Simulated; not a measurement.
# How long does CCSD(T) take for ZnH2SO?

ZnH2SO has 5 atoms, and is taken here as neutral and with spin multiplicity 1. A run at the CCSD(T)/def2-TZVPP level (165 basis functions) finished in 1.8 min, on 2 threads of an Arm Neoverse V1. Every run below took under five minutes.

Neighbour distances: Zn–S 2.32 Å, S–O 1.50 Å, H–H 0.75 Å. No bond of normal length joins ZnSO and H2, which come within 3.54 Å. Single points, computed with an electronic-structure code. Settings: def2-TZVPP (165 functions). Hardware for each run: 2 threads of an Arm Neoverse V1.

| Method | Energy (hartree) | Correlation energy (hartree) | HOMO–LUMO gap (eV) | Wall time | Notes |
| --- | --- | --- | --- | --- | --- |
| PBE-D4 | −2253.46300 | – | – | 3.3 s |  |
| r²SCAN-D4 | −2253.88353 | – | – | 7.0 s |  |
| B3LYP-D4 | −2254.04438 | – | – | 4.3 s |  |
| PBE0-D4 | −2253.49025 | – | 1.78 | 4.2 s |  |
| ωB97M-V | −2253.80451 | – | – | 29 s |  |
| CCSD(T) | −2252.23160 | −0.96207 | – | 1.8 min | 15 frozen orbitals |

With matching settings and hardware, r²SCAN-D4 took about 2.1 times as long as PBE-D4, ωB97M-V about 8.8 times and CCSD(T) about 32 times.

The CCSD(T) run was launched with `dft run in.yaml --threads 2 --pin off --events-out ev --progress --plain --max-ram 4352MiB`.

Times are wall-clock times, each measured once on a shared host, where other jobs can slow it. The program was a development build of December 2026, and later builds may differ in speed. Unless noted, its times include a search for a lower state from other starts. The results hold for the settings shown, and need not be converged.
